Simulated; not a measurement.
# The cost of calculations on CH3SSi

CH3SSi has 6 atoms, and is taken here with a charge of +1 and with spin multiplicity 1. A run at the CCSD(T)/def2-TZVPP level (157 basis functions) took 12 s, on 2 threads of an Intel Xeon Platinum 8559C (Emerald Rapids). Every run below took under a minute.

Neighbour distances: C–S 1.78 Å, Si–C 1.80 Å, S–H 1.34 Å, C–H 1.12 Å. Single points, run with an electronic-structure code. Settings: def2-TZVPP (157 functions). Hardware for each run: 2 threads of an Intel Xeon Platinum 8559C (Emerald Rapids).
- PBE-D4: 2.0 s; energy −726.90056 hartree
- r²SCAN-D4: 2.9 s; energy −727.18183 hartree
- B3LYP-D4: 1.6 s; energy −727.31487 hartree
- PBE0-D4: 1.8 s; energy −726.95915 hartree, HOMO–LUMO gap 2.96 eV
- ωB97M-V: 4.7 s; energy −727.21085 hartree
- CCSD(T) (11 frozen orbitals): 12 s; energy −726.25831 hartree, correlation energy −0.48103 hartree

On like hardware and at like settings, r²SCAN-D4 took about 1.5 times as long as PBE-D4, ωB97M-V about 2.4 times and CCSD(T) about 6.1 times.

The CCSD(T) run was launched with `dft run in.yaml --threads 2 --pin off --events-out ev --progress --plain --max-ram 4352MiB`.

Each time is the wall time of a single run on a host shared with other jobs, which makes it rough. The program was a development build of December 2026, and later builds may differ in speed. Unless noted, its times include a search for a lower state from other starts. Results belong to these settings; their convergence is not shown here.
